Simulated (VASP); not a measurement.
# The cost of calculations on WO3

The system is WO3 in a periodic box. A run at the HSE06-D3(BJ) level (4 atoms, 1×1×1 k mesh) took 14 min in VASP, with 1 MPI rank on an AMD EPYC 9R45 (Zen 5).

Cell: 4 atoms, edges of 11.000, 12.000 and 12.000 Å, angles of 90°. Single points with forces, computed with VASP 6.6.1. Settings: a 1×1×1 k mesh; no spin polarisation.
- AM05 (plane waves to 520 eV with PAW (O, W_sv)): 8.6 min with 1 MPI rank on an Intel Xeon 6975P-C (Granite Rapids); largest force 1.566 eV/Å
- PBE (plane waves to 520 eV with PAW (O, W_sv); also stress and fields on a grid): 1.7 min with 1 MPI rank on an AMD EPYC 9R45 (Zen 5); gap 1.73 eV, largest force 2.210 eV/Å
- HSE06-D3(BJ) (plane waves to 900 eV with PAW (O_h, W_sv); PRECFOCK = Fast; also stress and fields on a grid): 14 min with 1 MPI rank on an AMD EPYC 9R45 (Zen 5); gap 3.25 eV, largest force 0.077 eV/Å

No ratio to PBE is drawn for HSE06-D3(BJ), since the runs differ in settings. The time of HSE06-D3(BJ) includes a first step with PBE, which took 3.1 min.

Each step of the HSE06-D3(BJ) run was launched with `mpirun -np 1 vasp_gam > vasp.out`.

Each time is the wall time of a single run on a shared host, where other jobs can slow it. Gaps lie between the cell's highest filled and lowest empty level on the k mesh. The results hold for the settings shown, and need not be converged.
